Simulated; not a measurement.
Ba4O5 at 3 levels of theory: results, times and hardware

Ba4O5 has 9 atoms, and is taken here as neutral and with spin multiplicity 3, which need not be its ground state. A run at the PBE0-D4/def2-TZVP level (315 basis functions) finished in 3.3 min, on 4 threads of an Arm Neoverse V1.

Neighbour distances: Ba–Ba 3.65 to 3.78 Å, Ba–O 2.39 to 2.61 Å, O–O 1.48 Å. Single points, computed with an electronic-structure code. Settings: def2-TZVP (315 functions); unrestricted; no search from other starts; core potential. Hardware for each run: 4 threads of an Arm Neoverse V1.

Method     Energy (hartree)  Wall time  Notes
PBE-D4     −478.26542        40 s       started from an earlier run
r²SCAN-D4  −478.41014        2.4 min    started from an earlier run
PBE0-D4    −478.11020        3.3 min

No ratio to PBE-D4 is drawn for r²SCAN-D4 or PBE0-D4, because of different settings or a start from an earlier run.

The PBE0-D4 run was launched with:
    dft run in.yaml --threads 4 --pin off --events-out ev --progress --plain --max-ram 4787MiB

Each time is the wall time of a single run on a shared host, where other jobs can slow it. The times of the program are those of a development build of December 2026. Results belong to these settings; their convergence is not shown here.
